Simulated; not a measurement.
# Timings for Pb4Te5: PBE, RPA@PBE and more

Pb4Te5 has 9 atoms, and is taken here as neutral and with spin multiplicity 1. A run at the RPA@PBE/def2-SVP level (234 basis functions) finished in 40 s, on 4 threads of an Intel Xeon at 2.7 GHz, building on an earlier run.

Neighbour distances: Pb–Te 2.95 to 3.07 Å, Te–Te 2.75 Å. Single points, run with an electronic-structure code. Settings: def2-SVP (234 functions); no search from other starts; core potential; started from an earlier run. Hardware for each run: 4 threads of an Intel Xeon at 2.7 GHz.

| Method | Energy (hartree) | Correlation energy (hartree) | HOMO–LUMO gap (eV) | Dipole (D) | Wall time | Notes |
| --- | --- | --- | --- | --- | --- | --- |
| LDA | −2109.14636 | – | 1.63 | – | 4.5 s |  |
| PBE-D4 | −2112.20738 | – | 1.70 | – | 8.0 s |  |
| B97M-V | −2111.98105 | – | 2.02 | – | 32 s |  |
| r²SCAN-D4 | −2112.96169 | – | 1.96 | 1.73 | 17 s | also forces |
| PBE0-D4 | −2112.15867 | – | 3.14 | – | 23 s |  |
| MP2 | −2103.71390 | −0.98708 | – | – | 27 s | 36 frozen orbitals |
| RPA@PBE | −2104.12028 | −1.51571 | – | – | 40 s | 36 frozen orbitals |

No ratio to PBE-D4 is drawn for the higher levels, because of different settings or a start from an earlier run.

The RPA@PBE run was launched with `dft run in.yaml --threads 4 --pin off --events-out ev --progress --plain --max-ram 6963MiB`.

Each time is the wall time of a single run on a host shared with other jobs, which makes it rough. The program was a development build of December 2026, and later builds may differ in speed. The results hold for the settings shown, and need not be converged.
